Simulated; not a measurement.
# The cost of calculations on C2H5F2In

C2H5F2In has 10 atoms, and is taken here as neutral and with spin multiplicity 1. A run at the CCSD(T)/def2-SVP level (107 basis functions) finished in 11 s, on 2 threads of an Intel Xeon Platinum 8375C (Ice Lake). Every run below took under a minute.

Neighbour distances include: In–F 1.98 to 2.43 Å, In–C 2.19 Å, C–F 1.46 Å, C–C 1.50 Å. Single points, run with an electronic-structure code. Settings: core potential. Each one ran with 2 threads of an Intel Xeon Platinum 8375C (Ice Lake).

| Method | Basis | Energy (hartree) | Correlation energy (hartree) | HOMO–LUMO gap (eV) | Dipole (D) | Wall time | Notes |
| --- | --- | --- | --- | --- | --- | --- | --- |
| PBE0 | def2-TZVPD (255 functions) | −468.88965 | – | 6.90 | 4.31 | 8.1 s | also forces |
| MP2 | def2-TZVPP (244 functions) | −468.00311 | −1.13901 | – | – | 5.1 s | 8 frozen orbitals |
| CCSD(T) | def2-SVP (107 functions) | −467.31824 | −0.80268 | – | – | 11 s | 8 frozen orbitals |

No ratio to PBE0/def2-TZVPD is drawn for MP2/def2-TZVPP or CCSD(T)/def2-SVP, since the runs differ in settings.

The CCSD(T)/def2-SVP run was launched with `dft run input.yaml --threads 2 --pin off --max-ram 4350MiB --events-out events.jsonl --progress --plain --runs-dir runs`.

Each time is the wall time of a single run on a host shared with other jobs, which makes it rough. The times of the program are those of a development build of December 2026. Unless noted, its times include a search for a lower state from other starts. The results hold for the settings shown, and need not be converged.
